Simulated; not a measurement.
# Al47SiN48 at 3 levels of theory: results, times and hardware

The system is a supercell of composition Al47SiN48. A run at the HSE06 level (96 atoms, 1×1×1 shifted k mesh) needed 39 s, on one NVIDIA H100 GPU and 4 threads of an AMD EPYC 7R13 (Zen 3), building on an earlier run.

Cell: 96 atoms, edges of 10.842, 10.842 and 10.035 Å, angles of 90°, 90° and 120°, 10.64 Å³ per atom. Single points with forces, computed with an electronic-structure code. Settings: spin-polarised; total moment held. Each run used one NVIDIA H100 GPU and 4 threads of an AMD EPYC 7R13 (Zen 3).
- PBE (plane waves to 420 eV with PAW (an earlier set); 2×2×2 shifted mesh; started from an earlier run; also populations, field gradients and analysis of states): 19 s; gap 0.54 eV, largest force 0.123 eV/Å, net moment 1.00 μB
- r²SCAN (plane waves to 500 eV with PAW (an earlier set); 1×1×1 shifted mesh): 4.0 s; gap 1.43 eV, largest force 0.225 eV/Å, net moment 1.00 μB
- HSE06 (plane waves to 420 eV with PAW (an earlier set); 1×1×1 shifted mesh; started from an earlier run; also populations, field gradients and analysis of states): 39 s; gap 1.85 eV, largest force 0.182 eV/Å, net moment 1.00 μB

No ratio to PBE is drawn for r²SCAN or HSE06, since the runs differ in settings.

Times are wall-clock times, each measured once on a shared host, where other jobs can slow it. Other jobs may have used the GPU too. The program was a development build of December 2026, and later builds may differ in speed. With spin, its times can include a search for a lower state. Gaps lie between the cell's highest filled and lowest empty level on the k mesh. The results hold for the settings shown, and need not be converged.
